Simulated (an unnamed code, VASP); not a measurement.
PS15O32 at 2 levels of theory: results, times and hardware

The system is a supercell of composition PS15O32 with a charge of +1 per cell. A run at the r²SCAN level (48 atoms, 2×2×2 k mesh) needed 17 min in VASP, on one NVIDIA H100 GPU and 4 MPI ranks on an AMD EPYC 7R13 (Zen 3).

Cell: 48 atoms, edges of 12.140, 8.543 and 8.543 Å, angles of 88.1°, 90° and 90°, 18.45 Å³ per atom. Single point with forces, stress and field gradients, computed with VASP 6.6.1. Settings: plane waves to 580 eV with PAW (O, P, S); a 2×2×2 k mesh; no spin polarisation. r²SCAN took 17 min on one NVIDIA H100 GPU and 4 MPI ranks on an AMD EPYC 7R13 (Zen 3). Result: largest force 1.266 eV/Å.

The forces show that the atoms are well away from equilibrium. The time of r²SCAN includes a first step with PBE, which took 8.9 min. A busy host probably lengthened the run of r²SCAN.

Starting cell: 48 atoms, edges of 12.140, 8.543 and 8.543 Å, angles of 88.1°, 90° and 90°, 18.45 Å³ per atom. Its atoms' positions may differ from those above. Relaxation of the atoms, computed with the unnamed code. Further output: populations, fields on a grid and field gradients. Settings: plane waves to 420 eV with PAW; a 2×2×2 k mesh; no spin polarisation; PBE. Result: gap 1.77 eV.

Each step of the r²SCAN run was launched with:
    mpirun -np 4 vasp_std > vasp.out

Times are wall-clock times, each measured once on a shared host, where other jobs can slow it. Other jobs may have used the GPU too. Gaps lie between the cell's highest filled and lowest empty level on the k mesh. Results belong to these settings; their convergence is not shown here.
